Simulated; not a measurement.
# What PBE and CCSD(T) cost for CH2LiS

CH2LiS has 5 atoms, and is taken here with a charge of −1 and with spin multiplicity 1. A run at the CCSD(T)/def2-TZVPPD level (144 basis functions) finished in 20 s, on 2 threads of an Arm Neoverse V1. Every run below took under a minute.

Neighbour distances: C–S 1.86 Å, Li–S 2.12 Å, Li–C 1.95 Å, C–H 1.10 Å. Single points, run with an electronic-structure code. Settings: def2-TZVPPD (144 functions). Each one ran with 2 threads of an Arm Neoverse V1.

| Method | Energy (hartree) | Correlation energy (hartree) | HOMO–LUMO gap (eV) | Wall time | Notes |
| --- | --- | --- | --- | --- | --- |
| PBE-D4 | −444.81208 | – | – | 4.7 s |  |
| r²SCAN-D4 | −444.99739 | – | – | 4.7 s |  |
| B3LYP-D4 | −445.09121 | – | – | 3.4 s |  |
| PBE0-D4 | −444.84800 | – | 1.70 | 2.9 s |  |
| ωB97M-V | −445.00265 | – | – | 13 s |  |
| CCSD(T) | −444.47552 | −0.46414 | – | 20 s | 6 frozen orbitals |

At the same numerical settings on the same kind of machine, r²SCAN-D4 took about as long as PBE-D4, ωB97M-V about 2.7 times as long and CCSD(T) about 4.3 times as long. The highest filled level lies above zero in at least one run, where the extra charge is then held only by the finite basis.

The CCSD(T) run was launched with `dft run in.yaml --threads 2 --pin off --events-out ev --progress --plain --max-ram 4352MiB`.

Each time is the wall time of a single run on a shared host, where other jobs can slow it. The times of the program are those of a development build of December 2026. Unless noted, its times include a search for a lower state from other starts. The results hold for the settings shown, and need not be converged.
